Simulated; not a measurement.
# What PBE and HSE06 cost for K15Ta16O48

The system is a supercell of composition K15Ta16O48 with a charge of −1 per cell. A run at the HSE06 level (79 atoms, 1×1×1 k mesh) needed 12 s, on one NVIDIA H100 GPU and 4 threads of an AMD EPYC 7R13 (Zen 3). Every run below took under a minute.

Cell: 79 atoms, edges of 11.379 Å, angles of 60°, 13.19 Å³ per atom. Single points with forces, run with an electronic-structure code. Settings: no spin polarisation. Each one ran with one NVIDIA H100 GPU and 4 threads of an AMD EPYC 7R13 (Zen 3).

| Method | Basis | k mesh | Gap (eV) | Largest force (eV/Å) | Wall time |
| --- | --- | --- | --- | --- | --- |
| PBE | PAW (an earlier set), 420 eV | 1×1×1 shifted | 2.80 | 0.325 | 2.6 s |
| r²SCAN | PAW (an earlier set), 500 eV | 1×1×1 | 2.93 | 0.144 | 2.3 s |
| HSE06 | PAW (an earlier set), 420 eV | 1×1×1 | 3.92 | 0.250 | 12 s |

No ratio to PBE is drawn for r²SCAN or HSE06, since the runs differ in settings.

Times are wall-clock times, each measured once on a shared host, where other jobs can slow it. Other jobs may have used the GPU too. The times of the program are those of a development build of December 2026. Gaps lie between the cell's highest filled and lowest empty level on the k mesh. The results hold for the settings shown, and need not be converged.
